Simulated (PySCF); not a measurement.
# How long does PBE0 take for C6H13O?

C6H13O (SMILES CCCCC(C)[O-]) has 20 atoms, and is taken here with a charge of −1 and with spin multiplicity 1. A TDDFT calculation at the PBE0/def2-SVPD level (247 basis functions) finished in 45 s in PySCF, on 1 thread of an Arm Neoverse V1.

Neighbour distances: C–O 1.31 Å, C–C 1.52 to 1.58 Å, C–H 1.09 to 1.16 Å. TDDFT calculations with polarisability, run with PySCF 2.14.0 (with in-house routines). Settings: density fitting. Each run used 1 thread of an Arm Neoverse V1.
- PBE0 (def2-SVPD, 247 functions; 6 singlets and 2 triplets): 45 s; lowest singlet excitation 3.51 eV, HOMO–LUMO gap 4.32 eV
- WP04 (MINI, 48 functions; 3 singlets): 5.9 s; lowest singlet excitation 6.25 eV, HOMO–LUMO gap 6.71 eV

No cost ratio is given, since the runs differ in settings.

Times are wall-clock times, each measured once on a shared host, where other jobs can slow it. Results belong to these settings; their convergence is not shown here.
